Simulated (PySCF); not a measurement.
# TiNH2I3 at 7 levels of theory: results, times and hardware

TiNH2I3 has 7 atoms, and is taken here as neutral and with spin multiplicity 1. A run at the CCSD(T)/def2-SVP level (133 basis functions) finished in 14 min in PySCF, on 2 threads of an AMD EPYC 7R43 (Zen 3).

Neighbour distances: Ti–I 2.55 to 2.56 Å, Ti–N 1.83 Å, N–H 1.01 Å. Single points, run with PySCF 2.14.0. Settings: density fitting; core potential. Each run used 2 threads of an AMD EPYC 7R43 (Zen 3).

| Method | Basis | Energy (hartree) | Correlation energy (hartree) | HOMO–LUMO gap (eV) | Dipole (D) | Wall time | Notes |
| --- | --- | --- | --- | --- | --- | --- | --- |
| SVWN5 | def2-TZVPP (273 functions) | −1795.12822 | – | 2.24 | 2.61 | 4.7 min |  |
| B3LYP-D4 | def2-TZVPP (273 functions) | −1799.11704 | – | 3.78 | 2.66 | 88 s |  |
| PBE0-D4 | def2-TZVPP (273 functions) | −1798.57758 | – | 4.21 | 2.70 | 78 s |  |
| ωB97M-V | def2-TZVPP (273 functions) | −1798.64861 | – | 8.16 | 2.88 | 2.6 min |  |
| PBE-QIDH | def2-TZVPP (273 functions) | −1797.99708 | – | – | – | 45 s | 18 frozen orbitals |
| MP2 | def2-TZVPP (273 functions) | −1796.39281 | −2.17289 | – | – | 24 s | 18 frozen orbitals |
| CCSD(T) | def2-SVP (133 functions) | −1794.92130 | −0.92302 | – | – | 14 min | 18 frozen orbitals |

At the same numerical settings on the same kind of machine, PBE-QIDH/def2-TZVPP took about 0.29 times as long as ωB97M-V/def2-TZVPP, and MP2/def2-TZVPP about 0.15 times. A ratio under one can come from fewer iterations or a quieter host. No ratio to ωB97M-V/def2-TZVPP is drawn for CCSD(T)/def2-SVP, since the runs differ in settings.

The CCSD(T)/def2-SVP run was launched with `python input.py`.

Each time is the wall time of a single run on a shared host, where other jobs can slow it. The results hold for the settings shown, and need not be converged.
